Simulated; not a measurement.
# C3H7NOSi2 at 2 levels of theory: results, times and hardware

C3H7NOSi2 (SMILES C#CC=N[SiH2]O[SiH3]) has 14 atoms, and is taken here as neutral and with spin multiplicity 1. A run at the r²SCAN-D4/def2-SVP level (141 basis functions) needed 1.7 s, on 4 threads of an Arm Neoverse V1.

Neighbour distances include: Si–O 1.61 to 1.62 Å, Si–N 1.72 Å, C–N 1.26 Å, C–C 1.20 to 1.42 Å. Single points, run with an electronic-structure code. Each run used 4 threads of an Arm Neoverse V1.
- r²SCAN-D4 (def2-SVP, 141 functions; no search from other starts): 1.7 s; energy −826.91370 hartree
- HF (STO-3G, 50 functions): 0.20 s; energy −815.00033 hartree

No cost ratio is given, since the runs differ in settings.

The r²SCAN-D4/def2-SVP run was launched with `dft run input.yaml --threads 4 --pin off --max-ram 7830MiB --events-out events.jsonl --progress --plain --runs-dir runs`.

Each time is the wall time of a single run on a shared host, where other jobs can slow it. The times of the program are those of a development build of December 2026. Unless noted, its times include a search for a lower state from other starts. The results hold for the settings shown, and need not be converged.
